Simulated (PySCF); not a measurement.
# Timings for C5H7: LDA, PBE0 and more

C5H7 (SMILES C1=CCC[CH+]1) has 12 atoms, and is taken here with a charge of +1 and with spin multiplicity 1. A run at the PBE0-D3(BJ)/def2-TZVP level (197 basis functions) finished in 11 s in PySCF, on 1 thread of an Arm Neoverse N1.

Neighbour distances: C–C 1.39 to 1.52 Å, C–H 1.09 to 1.11 Å. Single points, computed with PySCF 2.14.0 (with in-house routines). Settings: density fitting.

| Method | Basis | Energy (hartree) | HOMO–LUMO gap (eV) | Wall time | Hardware |
| --- | --- | --- | --- | --- | --- |
| LDA | def2-TZVP (197 functions) | −192.68348 | 3.78 | 20 s | 1 thread, Arm Neoverse N1 |
| r²SCAN-D3(BJ) | aug-cc-pVDZ (178 functions) | −194.33833 | 4.13 | 20 s | 1 thread, Arm Neoverse V2 |
| BHandHLYP | def2-TZVP (197 functions) | −194.38150 | 7.74 | 9.3 s | 1 thread, Arm Neoverse N1 |
| PBE0-D3(BJ) | def2-TZVP (197 functions) | −194.27248 | 5.76 | 11 s | 1 thread, Arm Neoverse N1 |

With matching settings and hardware, PBE0-D3(BJ)/def2-TZVP took about 0.53 times as long as LDA/def2-TZVP. A ratio under one can come from fewer iterations or a quieter host. No ratio to LDA/def2-TZVP is drawn for r²SCAN-D3(BJ)/aug-cc-pVDZ, since the runs differ in hardware and settings.

Each time is the wall time of a single run on a shared host, where other jobs can slow it. Results belong to these settings; their convergence is not shown here.
